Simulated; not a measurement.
# Mg29Zn67O96: results and run times by method

The system is a periodic cell of composition Mg29Zn67O96. A run at the HSE06 level (192 atoms, 1×1×1 k mesh) needed 4.2 min, on one NVIDIA GB300 GPU and 8 threads of an Arm Neoverse V2. Every run below took under five minutes.

Cell: 192 atoms, space group P1, edges of 12.964, 16.856 and 10.377 Å, angles of 90°, 11.81 Å³ per atom. Single points with forces, populations and analysis of states, computed with an electronic-structure code. Settings: a 1×1×1 k mesh; no spin polarisation. Hardware for each run: one NVIDIA GB300 GPU and 8 threads of an Arm Neoverse V2.

| Method | Basis | Gap (eV) | Largest force (eV/Å) | Wall time |
| --- | --- | --- | --- | --- |
| PBE | PAW, 420 eV | 1.47 | 0.216 | 12 s |
| r²SCAN | PAW, 500 eV | 1.94 | 0.119 | 18 s |
| HSE06 | PAW, 420 eV | 3.20 | 0.179 | 4.2 min |

No ratio to PBE is drawn for r²SCAN or HSE06, because of different settings or a GPU on a shared host. From PBE to HSE06 the gap goes from 1.47 to 3.20 eV.

The HSE06 run was launched with `dft run in.yaml --threads 8 --pin off --max-ram 118750MiB --runs-dir r --events-out ev --progress --plain --backend cuda --devices 0,`.

Times are wall-clock times, each measured once on a host shared with other jobs, which makes it rough. Other jobs may have used the GPU too. The times of the program are those of a development build of December 2026. Gaps are read on the k mesh, which can miss the band edges. The results hold for the settings shown, and need not be converged.
